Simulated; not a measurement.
# Timings for C3H4FN: PBEsol and PBE0

C3H4FN (SMILES C=NC(=C)F) has 9 atoms, and is taken here as neutral and with spin multiplicity 3, which need not be its ground state. A run at the PBE0-D3(BJ)-ATM/cc-pVTZ level (206 basis functions) took 14 s, on 2 threads of an Intel Xeon Platinum 8259CL (Cascade Lake). Every run below took under a minute.

Neighbour distances: C–F 1.35 Å, C–N 1.27 to 1.37 Å, C–C 1.33 Å, C–H 1.08 to 1.09 Å. Single points, computed with an electronic-structure code. Each one ran with 2 threads of an Intel Xeon Platinum 8259CL (Cascade Lake).
- PBEsol-D3(BJ)-ATM (def2-TZVP, 179 functions; unrestricted; scalar-relativistic; also forces): 23 s; energy −270.10415 hartree, dipole 1.55 D
- PBE0-D3(BJ)-ATM (cc-pVTZ, 206 functions; restricted open-shell): 14 s; energy −270.94962 hartree

No cost ratio is given, since the runs differ in settings.

The PBE0-D3(BJ)-ATM/cc-pVTZ run was launched with `dft run in.yaml --threads 2 --pin off --events-out ev --progress --plain --max-ram 4352MiB`.

Each time is the wall time of a single run on a shared host, where other jobs can slow it. The program was a development build of December 2026, and later builds may differ in speed. Unless noted, its times include a search for a lower state from other starts. The results hold for the settings shown, and need not be converged.
